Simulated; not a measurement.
# What PBE and r²SCAN cost for KAsH2O4

The system is a crystal of composition KAsH2O4. A run at the r²SCAN level (16 atoms, 5×5×5 k mesh) took 64 s, on 1 thread of an Arm Neoverse V1.

Cell: 16 atoms, space group I-42d, edges of 6.556 Å, angles of 108.3°, 108.3° and 111.9°, 13.54 Å³ per atom. Single points with forces, stress, populations and field gradients, computed with an electronic-structure code. Settings: a 5×5×5 k mesh; no spin polarisation. Hardware for each run: 1 thread of an Arm Neoverse V1.
- PBE (plane waves to 420 eV with PAW): 37 s; gap 4.14 eV, pressure −0.8 GPa, largest force 0.271 eV/Å
- r²SCAN (plane waves to 500 eV with PAW): 64 s; gap 4.71 eV, pressure −4.9 GPa, largest force 0.887 eV/Å

No ratio is drawn from the two times, since the runs differ in settings.

The r²SCAN run was launched with `dft run input.yaml --threads 1 --pin off --max-ram 2560MiB --backend cpu --events-out ev --progress --plain --runs-dir out`.

Times are wall-clock times, each measured once on a shared host, where other jobs can slow it. The program was a development build of December 2026, and later builds may differ in speed. Gaps are read on the k mesh, which can miss the band edges. The results hold for the settings shown, and need not be converged.
